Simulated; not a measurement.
# The cost of calculations on C2H6F2OSi

C2H6F2OSi (SMILES FCOC(F)[SiH3]) has 12 atoms, and is taken here as neutral and with spin multiplicity 1. A run at the CCSD(T)/def2-TZVPP level (281 basis functions) needed 8.3 min, on 4 threads of an Arm Neoverse V1. Every run below took under ten minutes.

Neighbour distances include: Si–C 1.91 Å, C–F 1.37 to 1.39 Å, C–O 1.38 to 1.39 Å, Si–H 1.48 Å. Single points, run with an electronic-structure code. Hardware for each run: 4 threads of an Arm Neoverse V1.

| Method | Basis | Energy (hartree) | Correlation energy (hartree) | HOMO–LUMO gap (eV) | Dipole (D) | Wall time | Notes |
| --- | --- | --- | --- | --- | --- | --- | --- |
| PBE-D4 | def2-TZVPP (281 functions) | −643.84321 | – | 6.81 | 0.17 | 3.5 s | also forces |
| r²SCAN-D4 | def2-TZVPP (281 functions) | −644.16951 | – | 7.58 | 0.17 | 6.5 s | also forces |
| PBE0-D4 | def2-TZVPP (281 functions) | −643.87908 | – | 9.18 | – | 4.5 s |  |
| ωB97M-V | def2-TZVPP (281 functions) | −644.22796 | – | 13.09 | 0.17 | 20 s | also forces |
| ωB97X-V | def2-TZVPP (281 functions) | −644.20436 | – | 13.57 | – | 13 s |  |
| B2PLYP | def2-TZVPP (281 functions) | −644.01321 | – | – | – | 11 s | 10 frozen orbitals |
| MP2 | def2-QZVPP (535 functions) | −643.35796 | −1.29086 | – | – | 46 s | 10 frozen orbitals |
| CCSD(T) | def2-TZVPP (281 functions) | −643.31707 | −1.27468 | – | – | 8.3 min | 10 frozen orbitals |

With matching settings and hardware, r²SCAN-D4/def2-TZVPP took about 1.9 times as long as PBE-D4/def2-TZVPP, and ωB97M-V/def2-TZVPP about 5.6 times. No ratio to PBE-D4/def2-TZVPP is drawn for the other higher levels, since the runs differ in settings.

The CCSD(T)/def2-TZVPP run was launched with `dft run in.yaml --threads 4 --pin off --events-out ev --progress --plain --max-ram 10444MiB`.

Each time is the wall time of a single run on a host shared with other jobs, which makes it rough. The times of the program are those of a development build of December 2026. Unless noted, its times include a search for a lower state from other starts. Results belong to these settings; their convergence is not shown here.
